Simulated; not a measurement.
The cost of calculations on BPNH3S

BPNH3S has 7 atoms, and is taken here with a charge of −1 and with spin multiplicity 2. A run at the r²SCAN50/aug-pcseg-2 level (261 basis functions) needed 71 s, on 2 threads of an Intel Xeon 6975P-C (Granite Rapids). Every run below took under five minutes.

Neighbour distances include: P–N 2.20 Å, B–P 2.37 Å, B–N 1.69 Å, S–H 1.68 Å. No bond of normal length joins HS, BPNH and H, which come within 1.48 Å. The geometry need not be a minimum. Single point with forces, computed with an electronic-structure code. Settings: cc-pVTZ (170 functions); unrestricted. CAM-B3LYP took 31 s on 2 threads of an Intel Xeon 6975P-C (Granite Rapids). Result: energy −820.78025 hartree.

Another geometry was used too. Neighbour distances include: P–S 2.30 Å, P–N 1.83 Å, B–P 1.98 Å, B–N 1.32 Å. The geometry need not be a minimum. Single point, run with an electronic-structure code. Settings: aug-pcseg-2 (261 functions); unrestricted. r²SCAN50 took 71 s on 2 threads of an Intel Xeon 6975P-C (Granite Rapids). Result: energy −820.79187 hartree.

The r²SCAN50/aug-pcseg-2 run was launched with:
    dft run in.yaml --threads 2 --pin off --events-out ev --progress --plain --max-ram 4352MiB

Each time is the wall time of a single run on a shared host, where other jobs can slow it. The times of the program are those of a development build of December 2026. Unless noted, its times include a search for a lower state from other starts. Results belong to these settings; their convergence is not shown here.
